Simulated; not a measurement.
# How long does HSE06 take for ZnAl24C2H8O37?

The system is a slab of composition ZnAl24C2H8O37. A run at the HSE06-D3(BJ) level (72 atoms, 1×1×1 k mesh) took 12 s, on one NVIDIA H100 GPU and 4 threads of an AMD EPYC 7R13 (Zen 3).

Cell: 72 atoms, edges of 9.518, 9.518 and 21.506 Å, angles of 90°, 90° and 120°. Single points, run with an electronic-structure code. Settings: a 1×1×1 k mesh; no spin polarisation. Hardware for each run: one NVIDIA H100 GPU and 4 threads of an AMD EPYC 7R13 (Zen 3).

| Method | Basis | Gap (eV) | Largest force (eV/Å) | Wall time | Notes |
| --- | --- | --- | --- | --- | --- |
| PBE-D3(BJ) | PAW, 420 eV | 0.31 | 6.603 | 3.3 s | also forces |
| revPBE-D3(BJ) | PAW, 420 eV | 0.32 | 6.569 | 1.7 s | also forces |
| r²SCAN+rVV10 | PAW, 500 eV | 0.37 | 7.282 | 14 s | also forces |
| HSE06-D3(BJ) | PAW, 420 eV | 0.99 | – | 12 s |  |

No ratio to PBE-D3(BJ) is drawn for r²SCAN+rVV10 or HSE06-D3(BJ), since the runs differ in settings. From PBE-D3(BJ) to HSE06-D3(BJ) the gap goes from 0.31 to 0.99 eV. The forces show that the atoms are well away from equilibrium.

Times are wall-clock times, each measured once on a shared host, where other jobs can slow it. Other jobs may have used the GPU too. The program was a development build of December 2026, and later builds may differ in speed. Gaps lie between the cell's highest filled and lowest empty level on the k mesh. The 1×1×1 mesh is coarse, and a denser one would cost more. Results belong to these settings; their convergence is not shown here.
